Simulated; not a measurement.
# What PBE and PBE0 cost for C9H9CuN2

C9H9CuN2 has 21 atoms, and is taken here as neutral and with spin multiplicity 3, which need not be its ground state. A run at the PBE0-D4/def2-TZVP level (440 basis functions) took 41 s, on 4 threads of an Intel Xeon 6975P-C (Granite Rapids). Every run below took under a minute.

Neighbour distances include: Cu–C 1.90 to 1.91 Å, C–N 1.37 to 1.39 Å, C–C 1.37 to 1.42 Å, N–H 1.02 Å. Single points, computed with an electronic-structure code. Settings: def2-TZVP (440 functions); unrestricted; no search from other starts. Each run used 4 threads of an Intel Xeon 6975P-C (Granite Rapids).

| Method | Energy (hartree) | Wall time | Notes |
| --- | --- | --- | --- |
| PBE-D4 | −2097.64627 | 30 s | started from an earlier run |
| r²SCAN-D4 | −2098.16961 | 50 s | started from an earlier run |
| PBE0-D4 | −2097.66025 | 41 s |  |

No ratio to PBE-D4 is drawn for r²SCAN-D4 or PBE0-D4, because of different settings or a start from an earlier run.

The PBE0-D4 run was launched with `dft run in.yaml --threads 4 --pin off --events-out ev --progress --plain --max-ram 6963MiB`.

Each time is the wall time of a single run on a shared host, where other jobs can slow it. The times of the program are those of a development build of December 2026. Results belong to these settings; their convergence is not shown here.
